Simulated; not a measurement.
# Nb2S2: results and run times by method

Nb2S2 has 4 atoms, and is taken here with a charge of −1 and with spin multiplicity 2. A run at the PBE0-D4/def2-TZVPD level (172 basis functions) needed 22 s, on 4 threads of an Arm Neoverse V1, building on an earlier run. Every run below took under a minute.

Neighbour distances: Nb–Nb 2.23 Å, Nb–S 2.38 Å. Single points, run with an electronic-structure code. Settings: def2-TZVPD (172 functions); unrestricted; no search from other starts; core potential; started from an earlier run. Hardware for each run: 4 threads of an Arm Neoverse V1.
- PBE-D4: 13 s; energy −910.22103 hartree
- r²SCAN-D4: 36 s; energy −910.49943 hartree
- PBE0-D4: 22 s; energy −910.18526 hartree

No ratio to PBE-D4 is drawn for r²SCAN-D4 or PBE0-D4, because of a start from an earlier run. The highest filled level lies above zero in at least one run, where the extra charge is then held only by the finite basis.

The PBE0-D4 run was launched with `dft run in.yaml --threads 4 --pin off --events-out ev --progress --plain --max-ram 3916MiB`.

Times are wall-clock times, each measured once on a host shared with other jobs, which makes it rough. The program was a development build of December 2026, and later builds may differ in speed. Results belong to these settings; their convergence is not shown here.
